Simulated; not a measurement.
# Timings for Ag16In16S31: PBEsol and HSE06

The system is a supercell of composition Ag16In16S31 with a charge of +2 per cell. A run at the HSE06 level (63 atoms, 1×1×1 shifted k mesh) finished in 30 s, on one NVIDIA GB200 GPU and 8 threads of an Arm Neoverse V2. Every run below took under a minute.

Cell: 63 atoms, edges of 11.606, 11.606 and 11.327 Å, angles of 90°, 24.22 Å³ per atom. Single point with forces, populations and analysis of states, run with an electronic-structure code. Settings: plane waves to 420 eV with PAW; a 1×1×1 shifted k mesh; no spin polarisation; symmetry off. HSE06 took 30 s on one NVIDIA GB200 GPU and 8 threads of an Arm Neoverse V2. Result: gap 2.17 eV, largest force 0.550 eV/Å.

The forces show that the atoms are well away from equilibrium.

Starting cell: 63 atoms, edges of 11.606, 11.606 and 11.327 Å, angles of 90°, 24.22 Å³ per atom. Its atoms' positions may differ from those above. Relaxation of the atoms, run with an electronic-structure code. Further output: populations. Settings: plane waves to 420 eV with PAW; a 1×1×1 shifted k mesh; no spin polarisation; symmetry off. PBEsol took 8.7 s on one NVIDIA GB200 GPU and 8 threads of an Arm Neoverse V2. Result: gap 1.17 eV.

The HSE06 run was launched with `dft run in.yaml --threads 8 --pin off --max-ram 118750MiB --runs-dir r --events-out ev --progress --plain --backend cuda --devices 0, --max-vram 170GiB`.

Times are wall-clock times, each measured once on a shared host, where other jobs can slow it. Other jobs may have used the GPU too. The times of the program are those of a development build of December 2026. Gaps lie between the cell's highest filled and lowest empty level on the k mesh. The results hold for the settings shown, and need not be converged.
